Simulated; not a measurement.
The cost of calculations on C5H3ClFP

C5H3ClFP (SMILES Fc1cpccc1Cl) has 11 atoms, and is taken here as neutral and with spin multiplicity 1. A run at the CCSD(T)/def2-SVP level (135 basis functions) took 38 s, on 2 threads of an Arm Neoverse V2.

Neighbour distances include: C–Cl 1.74 Å, C–P 1.74 Å, C–F 1.34 Å, C–C 1.39 to 1.41 Å. Single points, run with an electronic-structure code. Each one ran with 2 threads of an Arm Neoverse V2.

Method   Basis                       Energy (hartree)  Correlation energy (hartree)  Wall time  Notes
MP2      def2-TZVPP (312 functions)  −1092.22887       −1.36084                      18 s       16 frozen orbitals
CCSD(T)  def2-SVP (135 functions)    −1091.41746       −1.16323                      38 s       16 frozen orbitals

No cost ratio is given, since the runs differ in settings.

Another geometry was used too. Neighbour distances include: C–Cl 1.73 Å, C–P 1.73 to 1.74 Å, C–F 1.35 Å, C–C 1.38 to 1.39 Å. Single point, computed with an electronic-structure code. Settings: def2-SVP (135 functions); no search from other starts. r²SCAN-D4 took 3.6 s on 2 threads of an Arm Neoverse V2. Result: energy −1093.04313 hartree, HOMO–LUMO gap 3.89 eV.

The CCSD(T)/def2-SVP run was launched with:
    dft run input.yaml --threads 2 --pin off --max-ram 5220MiB --events-out events.jsonl --progress --plain --runs-dir runs

Each time is the wall time of a single run on a shared host, where other jobs can slow it. The program was a development build of December 2026, and later builds may differ in speed. Unless noted, its times include a search for a lower state from other starts. Results belong to these settings; their convergence is not shown here.
